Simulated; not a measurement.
Timings for B3C4: PBE and r²SCAN

The system is a crystal of composition B3C4. A run at the r²SCAN level (14 atoms, 12×12×12 k mesh) needed 1.9 min, on 1 thread of an Intel Xeon at 2.7 GHz.

Cell: 14 atoms, space group R-3m, edges of 19.211 Å, angles of 7.8°, 8.14 Å³ per atom. Single points with forces and stress, run with an electronic-structure code. Settings: a 12×12×12 k mesh; no spin polarisation. Hardware for each run: 1 thread of an Intel Xeon at 2.7 GHz.

Method  Basis        Gap (eV)  Pressure (GPa)  Largest force (eV/Å)  Wall time  Notes
PBE     PAW, 420 eV  none      0.0             0.007                 3.4 min    also bands on a path, DOS, populations and fields on a grid
r²SCAN  PAW, 500 eV  none      −2.0            0.212                 1.9 min

No ratio is drawn from the two times, since the runs differ in settings.

The r²SCAN run was launched with:
    dft run input.yaml --threads 1 --pin off --max-ram 2560MiB --backend cpu --events-out ev --progress --plain --runs-dir out

Each time is the wall time of a single run on a shared host, where other jobs can slow it. The times of the program are those of a development build of December 2026. Results belong to these settings; their convergence is not shown here.
